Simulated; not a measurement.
# The cost of calculations on C3H4N

C3H4N (SMILES C=CC=[N-]) has 8 atoms, and is taken here with a charge of −1 and with spin multiplicity 1. A run at the r²SCAN-D4/def2-SVPD level (112 basis functions) took 1.4 s, on 2 threads of an Intel Xeon Platinum 8259CL (Cascade Lake). Every run below took under ten seconds.

Neighbour distances: C–N 1.22 Å, C–C 1.34 to 1.49 Å, C–H 1.08 to 1.17 Å. Single points, run with an electronic-structure code. Hardware for each run: 2 threads of an Intel Xeon Platinum 8259CL (Cascade Lake).
- r²SCAN-D4 (def2-SVPD, 112 functions; no search from other starts): 1.4 s; energy −171.17677 hartree
- HF (STO-3G, 24 functions): 0.12 s; energy −167.98564 hartree

No ratio is drawn from the two times, since the runs differ in settings.

The r²SCAN-D4/def2-SVPD run was launched with `dft run input.yaml --threads 2 --pin off --max-ram 4350MiB --events-out events.jsonl --progress --plain --runs-dir runs`.

Times are wall-clock times, each measured once on a host shared with other jobs, which makes it rough. The times of the program are those of a development build of December 2026. Unless noted, its times include a search for a lower state from other starts. The results hold for the settings shown, and need not be converged.
